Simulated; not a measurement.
# How long does HSE06 take for Ca7Ti8O24?

The system is a supercell of composition Ca7Ti8O24 with a charge of −2 per cell. A run at the HSE06 level (39 atoms, 1×1×1 shifted k mesh) finished in 11 s, on one NVIDIA GB300 GPU and 8 threads of an Arm Neoverse V2. Every run below took under a minute.

Cell: 39 atoms, edges of 7.683 Å, angles of 90°, 11.63 Å³ per atom. Single point with forces, populations and analysis of states, computed with an electronic-structure code. Settings: plane waves to 420 eV with PAW; a 1×1×1 shifted k mesh; no spin polarisation; symmetry off. HSE06 took 11 s on one NVIDIA GB300 GPU and 8 threads of an Arm Neoverse V2. Result: gap 4.67 eV, largest force 0.222 eV/Å.

Starting cell: 39 atoms, edges of 7.683 Å, angles of 90°, 11.63 Å³ per atom. Its atoms' positions may differ from those above. Relaxation of the atoms, computed with an electronic-structure code. Further output: populations. Settings: plane waves to 420 eV with PAW; a 1×1×1 shifted k mesh; no spin polarisation; symmetry off. PBEsol took 13 s on one NVIDIA GB300 GPU and 8 threads of an Arm Neoverse V2. Result: gap 3.05 eV.

The HSE06 run was launched with `dft run in.yaml --threads 8 --pin off --max-ram 118750MiB --runs-dir r --events-out ev --progress --plain --backend cuda --devices 0,`.

Each time is the wall time of a single run on a host shared with other jobs, which makes it rough. Other jobs may have used the GPU too. The times of the program are those of a development build of December 2026. Gaps lie between the cell's highest filled and lowest empty level on the k mesh. The 1×1×1 mesh is coarse, and a denser one would cost more. Results belong to these settings; their convergence is not shown here.
